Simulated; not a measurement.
What BLYP and CCSD(T) cost for TiSi2H6O8F2

TiSi2H6O8F2 has 19 atoms, and is taken here as neutral and with spin multiplicity 1. A run at the CCSD(T)/def2-TZVPP level (542 basis functions) took 88 s, on one NVIDIA H100 GPU and 11 threads of an AMD EPYC 7R13 (Zen 3).

Neighbour distances include: Ti–Si 3.28 to 3.32 Å, Ti–F 1.76 Å, Ti–O 1.77 to 1.78 Å, Si–O 1.62 to 1.64 Å. Single points, computed with an electronic-structure code. Each run used one NVIDIA H100 GPU and 11 threads of an AMD EPYC 7R13 (Zen 3).

Method        Basis                       Energy (hartree)  Correlation energy (hartree)  HOMO–LUMO gap (eV)  Dipole (D)  Wall time  Notes
BLYP-D4       def2-TZVPP (542 functions)  −2234.66369       –                             4.54                –           2.3 s
revPBE-D4     def2-TZVPP (542 functions)  −2234.22836       –                             4.58                –           2.3 s
B97M-V        def2-TZVPP (542 functions)  −2234.07300       –                             5.09                –           3.2 s
r²SCAN-D4     def2-TZVPP (542 functions)  −2234.26385       –                             5.01                3.13        3.0 s      also forces
CAM-B3LYP-D4  def2-TZVPP (542 functions)  −2234.53311       –                             9.85                –           3.0 s
HSE06-D4      def2-TZVPP (542 functions)  −2233.36375       –                             6.44                –           3.0 s
PBE0-D4       def2-TZVPP (542 functions)  −2233.41968       –                             7.24                –           2.5 s
PBE-QIDH      def2-TZVPP (542 functions)  −2233.03124       –                             –                   –           3.9 s      25 frozen orbitals
MP2           def2-QZVPP (983 functions)  −2232.07660       −3.31143                      –                   –           7.0 s      25 frozen orbitals
RPA@PBE       def2-TZVPP (542 functions)  −2233.06945       −4.61110                      –                   –           7.5 s      25 frozen orbitals
CCSD(T)       def2-TZVPP (542 functions)  −2231.87146       −3.17969                      –                   –           88 s       25 frozen orbitals

No ratio to BLYP-D4/def2-TZVPP is drawn for the higher levels, because of different settings or a GPU on a shared host.

The CCSD(T)/def2-TZVPP run was launched with:
    dft run in.yaml --threads 11 --pin off --events-out ev --progress --plain --max-ram 174080MiB --backend cuda --devices 0, --max-vram 75GiB

Times are wall-clock times, each measured once on a shared host, where other jobs can slow it. The times of the program are those of a development build of December 2026. Unless noted, its times include a search for a lower state from other starts. The results hold for the settings shown, and need not be converged.
